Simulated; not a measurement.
What PBE and CCSD(T) cost for C2H4B

C2H4B (SMILES B[C-]=C) has 7 atoms, and is taken here with a charge of −1 and with spin multiplicity 1. A run at the CCSD(T)/def2-TZVPPD level (179 basis functions) took 40 s, on 2 threads of an Arm Neoverse N1. Every run below took under a minute.

Neighbour distances: C–C 1.32 Å, B–C 1.42 Å, C–H 1.10 Å, B–H 1.22 Å. Single points, run with an electronic-structure code. Settings: def2-TZVPPD (179 functions). Hardware for each run: 2 threads of an Arm Neoverse N1.

Method     Energy (hartree)  Correlation energy (hartree)  HOMO–LUMO gap (eV)  Wall time  Notes
PBE-D4     −103.31792        –                             –                   2.7 s
r²SCAN-D4  −103.39692        –                             –                   5.5 s
B3LYP-D4   −103.48800        –                             –                   3.5 s
PBE0-D4    −103.32900        –                             3.82                3.1 s
ωB97M-V    −103.40739        –                             –                   10 s
CCSD(T)    −103.21644        −0.50113                      –                   40 s       3 frozen orbitals

With matching settings and hardware, r²SCAN-D4 took about 2.1 times as long as PBE-D4, ωB97M-V about 3.8 times and CCSD(T) about 15 times. The highest filled level lies above zero in at least one run, where the extra charge is then held only by the finite basis.

The CCSD(T) run was launched with:
    dft run in.yaml --threads 2 --pin off --events-out ev --progress --plain --max-ram 4352MiB

Times are wall-clock times, each measured once on a shared host, where other jobs can slow it. The program was a development build of December 2026, and later builds may differ in speed. Unless noted, its times include a search for a lower state from other starts. Results belong to these settings; their convergence is not shown here.
